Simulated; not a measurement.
# How long does CCSD(T) take for C3H9BO?

C3H9BO (SMILES CC(C)BO) has 14 atoms, and is taken here as neutral and with spin multiplicity 1. A run at the CCSD(T)/def2-TZVPP level (281 basis functions) needed 4.3 min, on 4 threads of an Arm Neoverse V1.

Neighbour distances include: B–O 1.35 Å, C–C 1.53 Å, B–C 1.57 Å, O–H 0.96 Å. Single points, run with an electronic-structure code. Each run used 4 threads of an Arm Neoverse V1.

| Method | Basis | Energy (hartree) | Correlation energy (hartree) | HOMO–LUMO gap (eV) | Dipole (D) | Wall time | Notes |
| --- | --- | --- | --- | --- | --- | --- | --- |
| LDA | def2-TZVPP (281 functions) | −217.97446 | – | 5.53 | – | 1.4 s |  |
| revPBE-D4 | def2-TZVPP (281 functions) | −219.90256 | – | 5.83 | – | 2.3 s |  |
| B97M-V | def2-TZVPP (281 functions) | −219.93870 | – | 6.45 | – | 10 s |  |
| r²SCAN-D4 | def2-TZVPP (281 functions) | −219.81620 | – | 6.41 | 1.81 | 5.5 s | also forces |
| CAM-B3LYP-D4 | def2-TZVPP (281 functions) | −219.84302 | – | 10.68 | – | 3.7 s |  |
| HSE06-D4 | def2-TZVPP (281 functions) | −219.67344 | – | 7.37 | – | 3.4 s |  |
| PBE0-D4 | def2-TZVPP (281 functions) | −219.68712 | – | 8.16 | – | 3.2 s |  |
| B2PLYP | def2-TZVPP (281 functions) | −219.75499 | – | – | – | 6.5 s | 5 frozen orbitals |
| MP2 | def2-QZVPP (555 functions) | −219.47350 | −0.93240 | – | – | 40 s | 5 frozen orbitals |
| RPA@PBE | def2-TZVPP (281 functions) | −219.93637 | −1.45436 | – | – | 6.5 s | 5 frozen orbitals |
| CCSD(T) | def2-TZVPP (281 functions) | −219.48605 | −0.95556 | – | – | 4.3 min | 5 frozen orbitals |

On like hardware and at like settings, B2PLYP/def2-TZVPP took about 4.5 times as long as LDA/def2-TZVPP, RPA@PBE/def2-TZVPP about 4.5 times and CCSD(T)/def2-TZVPP about 180 times. No ratio to LDA/def2-TZVPP is drawn for r²SCAN-D4/def2-TZVPP or MP2/def2-QZVPP, since the runs differ in settings.

The CCSD(T)/def2-TZVPP run was launched with `dft run in.yaml --threads 4 --pin off --events-out ev --progress --plain --max-ram 10444MiB`.

Each time is the wall time of a single run on a shared host, where other jobs can slow it. The times of the program are those of a development build of December 2026. Unless noted, its times include a search for a lower state from other starts. Results belong to these settings; their convergence is not shown here.
